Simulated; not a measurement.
CH4NaSi at 6 levels of theory: results, times and hardware

CH4NaSi has 7 atoms, and is taken here with a charge of +1 and with spin multiplicity 1. A run at the CCSD(T)/def2-TZVPP level (161 basis functions) took 18 s, on 2 threads of an Arm Neoverse V2. Every run below took under a minute.

Neighbour distances: Si–C 1.87 Å, Si–H 1.60 Å, Na–H 2.30 Å, C–H 1.09 to 1.10 Å. Single points, run with an electronic-structure code. Settings: def2-TZVPP (161 functions). Each run used 2 threads of an Arm Neoverse V2.

Method     Energy (hartree)  Correlation energy (hartree)  HOMO–LUMO gap (eV)  Wall time  Notes
PBE-D4     −491.74075        –                             –                   1.5 s
r²SCAN-D4  −491.97817        –                             –                   2.8 s
B3LYP-D4   −492.11166        –                             –                   2.0 s
PBE0-D4    −491.79082        –                             3.96                1.9 s
ωB97M-V    −492.00191        –                             –                   6.5 s
CCSD(T)    −491.27875        −0.50098                      –                   18 s       7 frozen orbitals

On like hardware and at like settings, r²SCAN-D4 took about 1.8 times as long as PBE-D4, ωB97M-V about 4.3 times and CCSD(T) about 12 times.

The CCSD(T) run was launched with:
    dft run in.yaml --threads 2 --pin off --events-out ev --progress --plain --max-ram 4352MiB

Each time is the wall time of a single run on a host shared with other jobs, which makes it rough. The times of the program are those of a development build of December 2026. Unless noted, its times include a search for a lower state from other starts. Results belong to these settings; their convergence is not shown here.
